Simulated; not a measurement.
# How long does PBE0 take for Si3Te3?

Si3Te3 has 6 atoms, and is taken here as neutral and with spin multiplicity 3, which need not be its ground state. A run at the PBE0-D4/def2-TZVP level (261 basis functions) needed 24 s, on 4 threads of an Arm Neoverse V2. Every run below took under a minute.

Neighbour distances: Si–Te 2.55 to 2.74 Å. Single points, computed with an electronic-structure code. Settings: def2-TZVP (261 functions); unrestricted; no search from other starts; core potential. Each run used 4 threads of an Arm Neoverse V2.
- PBE-D4 (started from an earlier run): 7.5 s; energy −1672.22145 hartree
- r²SCAN-D4 (started from an earlier run): 20 s; energy −1672.87986 hartree
- PBE0-D4: 24 s; energy −1672.33366 hartree

No ratio to PBE-D4 is drawn for r²SCAN-D4 or PBE0-D4, because of different settings or a start from an earlier run.

The PBE0-D4 run was launched with `dft run in.yaml --threads 4 --pin off --events-out ev --progress --plain --max-ram 4787MiB`.

Each time is the wall time of a single run on a host shared with other jobs, which makes it rough. The times of the program are those of a development build of December 2026. The results hold for the settings shown, and need not be converged.
